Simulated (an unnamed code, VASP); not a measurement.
B2SbAs at 7 levels of theory: results, times and hardware

The system is a crystal of composition B2SbAs. A run at the G₀W₀@PBE level (4 atoms, 4×4×4 k mesh) needed 36 min in VASP, with 1 MPI rank on an Intel Xeon Platinum 8481C (Sapphire Rapids).

Cell: 4 atoms, space group P-4m2, edges of 3.547, 3.547 and 5.034 Å, angles of 90°, 15.83 Å³ per atom. Single points, run with VASP 6.6.1. Settings: no spin polarisation.

Method       Basis                               k mesh  Gap (eV)  Pressure (GPa)  Largest force (eV/Å)  Wall time  Hardware                                                 Notes
PBE          PAW (As, B, Sb), 520 eV             4×4×4   0.83      2.3             0.094                 9.7 s      1 MPI rank, Intel Xeon 6975P-C (Granite Rapids)          also forces and stress
r²SCAN       PAW (As, B, Sb), 520 eV             4×4×4   0.97      0.5             0.078                 31 s       1 MPI rank, Intel Xeon 6975P-C (Granite Rapids)          also forces and stress
HSE06        PAW (As, B, Sb), 520 eV             4×4×4   1.46      −1.7            0.022                 14 min     1 MPI rank, AMD EPYC 7R43 (Zen 3)                        also forces and stress
PBE0         PAW (As, B, Sb), 520 eV             6×6×4   2.11      −2.0            0.050                 40 min     1 MPI rank, AMD EPYC (Zen 5)                             also forces, stress and fields on a grid
G₀W₀@LDA     PAW (As_GW, B_GW, Sb_d_GW), 500 eV  4×4×4   1.31      –               –                     16 min     1 MPI rank, Intel Xeon 6975P-C (Granite Rapids)          251 bands; screening to 140 eV; PRECFOCK = Fast
G₀W₀@PBE     PAW (As_GW, B_GW, Sb_d_GW), 500 eV  4×4×4   1.31      –               –                     36 min     1 MPI rank, Intel Xeon Platinum 8481C (Sapphire Rapids)  251 bands; screening to 140 eV; PRECFOCK = Fast
G₀W₀@r²SCAN  PAW (As_GW, B_GW, Sb_d_GW), 500 eV  4×4×4   1.43      –               –                     49 min     1 MPI rank, AMD EPYC (Zen 3)                             251 bands; screening to 140 eV; PRECFOCK = Fast

On like hardware and at like settings, r²SCAN took about 3.2 times as long as PBE. No ratio to PBE is drawn for the other higher levels, since the runs differ in hardware or settings. The gap is 0.63 eV wider with HSE06 than with PBE. The 1.31 eV of G₀W₀@LDA is a quasiparticle gap; its starting point has 0.80 eV. The times of r²SCAN, HSE06 and PBE0 include a first step with PBE, which took 9.2 s, 16 s and 20 s. Of the 49 min for G₀W₀@r²SCAN, the GW step itself took 39 min.

The cell is the same as above. Single points, computed with the unnamed code. Settings: no spin polarisation.

Method    Basis        k mesh  Gap (eV)  Pressure (GPa)  Largest force (eV/Å)  Hardware                                                 Notes
PBE       PAW, 420 eV  8×8×6   0.82      1.7             0.031                 2 threads, Arm Neoverse V1                               also forces, stress and bands on a path
r²SCAN    PAW, 500 eV  6×6×4   0.97      0.0             0.000                 2 threads, Arm Neoverse V1                               also forces and stress
HSE06     PAW, 420 eV  4×4×4   1.44      −1.2            0.001                 4 threads, Arm Neoverse V1                               also forces, stress and bands on a path
G₀W₀@PBE  PAW, 420 eV  4×4×4   1.36      –               –                     2 threads, Intel Xeon at 2.5 GHz (Skylake/Cascade Lake)  437 empty bands; screening to 210 eV; contour deformation

No ratio to PBE is drawn for r²SCAN, HSE06 or G₀W₀@PBE, since the runs differ in hardware or settings. The 1.36 eV of G₀W₀@PBE is a quasiparticle gap; its starting point has 0.83 eV.

Starting cell: 4 atoms, space group P-4m2, edges of 3.564, 3.564 and 5.057 Å, angles of 90°, 16.06 Å³ per atom. Relaxation of cell and atoms, computed with VASP 6.6.1. Settings: plane waves to 550 eV with PAW (As, B, Sb); a 6×6×4 k mesh; no spin polarisation. r²SCAN took 4.7 min with 1 MPI rank on an AMD EPYC (Zen 5). Result: relaxed volume 15.88 Å³/atom, gap 0.97 eV.

The time of r²SCAN includes a first relaxation with PBE, which took 38 s.

Each step of the G₀W₀@PBE (VASP) run was launched with:
    mpirun -np 1 vasp_std > vasp.out

Each time is the wall time of a single run on a host shared with other jobs, which makes it rough. Gaps are read on the k mesh, which can miss the band edges. The results hold for the settings shown, and need not be converged.
